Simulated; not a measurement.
# The cost of calculations on C3H8AlB

C3H8AlB (SMILES CC[B]1[CH2][AlH]1) has 13 atoms, and is taken here as neutral and with spin multiplicity 1. A run at the CCSD(T)/def2-TZVPP level (278 basis functions) finished in 95 s, on 4 threads of an Intel Xeon Platinum 8581C (Emerald Rapids). Every run below took under five minutes.

Neighbour distances include: Al–C 2.11 Å, Al–B 1.97 Å, C–C 1.53 Å, B–C 1.47 to 1.56 Å. Single points, run with an electronic-structure code. Each run used 4 threads of an Intel Xeon Platinum 8581C (Emerald Rapids).

| Method | Basis | Energy (hartree) | Correlation energy (hartree) | HOMO–LUMO gap (eV) | Dipole (D) | Wall time | Notes |
| --- | --- | --- | --- | --- | --- | --- | --- |
| PBE-D4 | def2-TZVPP (278 functions) | −386.07284 | – | 3.60 | 0.98 | 2.0 s | also forces |
| r²SCAN-D4 | def2-TZVPP (278 functions) | −386.29442 | – | 3.99 | 1.03 | 3.0 s | also forces |
| PBE0-D4 | def2-TZVPP (278 functions) | −386.12025 | – | 5.33 | – | 2.3 s |  |
| ωB97M-V | def2-TZVPP (278 functions) | −386.30962 | – | 9.00 | 1.34 | 8.5 s | also forces |
| ωB97X-V | def2-TZVPP (278 functions) | −386.32835 | – | 9.36 | – | 7.0 s |  |
| B2PLYP | def2-TZVPP (278 functions) | −386.14993 | – | – | – | 4.6 s | 9 frozen orbitals |
| MP2 | def2-QZVPP (538 functions) | −385.61048 | −0.75048 | – | – | 33 s | 9 frozen orbitals |
| CCSD(T) | def2-TZVPP (278 functions) | −385.63688 | −0.79035 | – | – | 95 s | 9 frozen orbitals |

With matching settings and hardware, r²SCAN-D4/def2-TZVPP took about 1.5 times as long as PBE-D4/def2-TZVPP, and ωB97M-V/def2-TZVPP about 4.2 times. No ratio to PBE-D4/def2-TZVPP is drawn for the other higher levels, since the runs differ in settings.

The CCSD(T)/def2-TZVPP run was launched with `dft run in.yaml --threads 4 --pin off --events-out ev --progress --plain --max-ram 10444MiB`.

Times are wall-clock times, each measured once on a shared host, where other jobs can slow it. The times of the program are those of a development build of December 2026. Unless noted, its times include a search for a lower state from other starts. The results hold for the settings shown, and need not be converged.
